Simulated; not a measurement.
# How long does HSE06 take for La7ZnAl7O24?

The system is a supercell of composition La7ZnAl7O24. A run at the HSE06 level (39 atoms, 1×1×1 shifted k mesh) needed 1.8 min, on 7 threads of an Arm Neoverse V2. Every run below took under five minutes.

Cell: 39 atoms, edges of 7.544 Å, angles of 90°, 11.01 Å³ per atom. Single point with forces, populations and analysis of states, computed with an electronic-structure code. Settings: plane waves to 420 eV with PAW; a 1×1×1 shifted k mesh; no spin polarisation; symmetry off. HSE06 took 1.8 min on 7 threads of an Arm Neoverse V2. Result: gap 0.55 eV, largest force 0.310 eV/Å.

At one k point in this cell, the results of HSE06 may be off.

Starting cell: 39 atoms, edges of 7.544 Å, angles of 90°, 11.01 Å³ per atom. Its atoms' positions may differ from those above. Relaxation of the atoms, computed with an electronic-structure code. Further output: populations. Settings: plane waves to 420 eV with PAW; a 1×1×1 shifted k mesh; no spin polarisation; symmetry off. PBEsol took 72 s on 7 threads of an Arm Neoverse V2. Result: gap 0.13 eV.

The HSE06 run was launched with `dft run in.yaml --threads 7 --pin off --max-ram 13300MiB --runs-dir r --events-out ev --progress --plain`.

Each time is the wall time of a single run on a host shared with other jobs, which makes it rough. The times of the program are those of a development build of December 2026. Gaps lie between the cell's highest filled and lowest empty level on the k mesh. The 1×1×1 mesh is coarse, and a denser one would cost more. The results hold for the settings shown, and need not be converged.
